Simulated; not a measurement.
# The cost of calculations on GeN2H6

GeN2H6 has 9 atoms, and is taken here with a charge of +1 and with spin multiplicity 2. A run at the PBE0-D4/def2-TZVP level (146 basis functions) finished in 2.6 s, on 4 threads of an Arm Neoverse V1, building on an earlier run. Every run below took under ten seconds.

Neighbour distances: Ge–N 1.84 Å, Ge–H 1.53 Å, N–H 1.01 Å. Single points, run with an electronic-structure code. Settings: def2-TZVP (146 functions); unrestricted; no search from other starts; started from an earlier run. Each one ran with 4 threads of an Arm Neoverse V1.

| Method | Energy (hartree) | Wall time |
| --- | --- | --- |
| PBE-D4 | −2189.40967 | 1.9 s |
| r²SCAN-D4 | −2189.78945 | 4.2 s |
| PBE0-D4 | −2189.46464 | 2.6 s |

No ratio to PBE-D4 is drawn for r²SCAN-D4 or PBE0-D4, because of a start from an earlier run.

The PBE0-D4 run was launched with `dft run in.yaml --threads 4 --pin off --events-out ev --progress --plain --max-ram 3916MiB`.

Times are wall-clock times, each measured once on a shared host, where other jobs can slow it. The program was a development build of December 2026, and later builds may differ in speed. The results hold for the settings shown, and need not be converged.
